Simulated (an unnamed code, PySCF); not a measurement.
# The cost of calculations on C4H5BCl2O2

C4H5BCl2O2 (SMILES C#CC(B(O)O)C(Cl)Cl) has 14 atoms, and is taken here as neutral and with spin multiplicity 1.

Neighbour distances include: C–Cl 1.77 to 1.78 Å, B–O 1.34 to 1.35 Å, C–C 1.20 to 1.52 Å, B–C 1.62 Å. Single points, computed with the unnamed code. Hardware for each run: 4 threads of an Arm Neoverse V1.
- r²SCAN-D4 (def2-SVP, 159 functions; no search from other starts): 2.7 s; energy −1250.39987 hartree
- HF (STO-3G, 58 functions): 0.30 s; energy −1233.76730 hartree

No ratio is drawn from the two times, since the runs differ in settings.

Another geometry was used too. Neighbour distances include: C–Cl 1.77 to 1.78 Å, B–O 1.34 to 1.35 Å, C–C 1.20 to 1.52 Å, B–C 1.63 Å. NMR calculation with field gradients, run with PySCF 2.14.0 (with in-house routines). Settings: pcSseg-1 (192 functions); density fitting; PBE0. Result: mean C shielding 114.1 ppm, mean H shielding 27.93 ppm, HOMO–LUMO gap 7.77 eV.

The r²SCAN-D4/def2-SVP run was launched with `dft run input.yaml --threads 4 --pin off --max-ram 7830MiB --events-out events.jsonl --progress --plain --runs-dir runs`.

Times are wall-clock times, each measured once on a shared host, where other jobs can slow it. The times of the unnamed code are those of a development build of December 2026. Unless noted, its times include a search for a lower state from other starts. Results belong to these settings; their convergence is not shown here.
